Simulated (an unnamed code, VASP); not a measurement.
# What r²SCAN cost for BaGe2O3

The system is a crystal of composition BaGe2O3. A relaxation of cell and atoms at the r²SCAN+rVV10 level (6 atoms, 6×6×8 k mesh) finished in 38 min in VASP, with 1 MPI rank on an Intel Xeon.

Starting cell: 6 atoms, space group P6/mmm, edges of 5.669, 5.669 and 3.145 Å, angles of 90°, 90° and 120°, 14.59 Å³ per atom. Relaxation of cell and atoms, computed with VASP 6.6.1. Settings: plane waves to 660 eV with PAW (Ba_sv, Ge_d, O); a 6×6×8 k mesh; no spin polarisation. r²SCAN+rVV10 took 38 min with 1 MPI rank on an Intel Xeon. Result: relaxed volume 14.83 Å³/atom, no gap.

The time of r²SCAN+rVV10 includes a first relaxation with PBE, which took 9.7 min.

Starting cell: 6 atoms, space group P1, edges of 5.758, 5.740 and 3.141 Å, angles of 90.9°, 89.6° and 120.5°, 14.91 Å³ per atom. Relaxation of cell and atoms, run with the unnamed code. Settings: plane waves to 420 eV with PAW; a 6×6×6 k mesh; no spin polarisation; PBEsol. Result: relaxed volume 18.90 Å³/atom, gap 2.66 eV.

Each step of the r²SCAN+rVV10 run was launched with `mpirun -np 1 vasp_std > vasp.out`.

Times are wall-clock times, each measured once on a shared host, where other jobs can slow it. The unnamed code was a development build of December 2026. Gaps are read on the k mesh, which can miss the band edges. The results hold for the settings shown, and need not be converged.
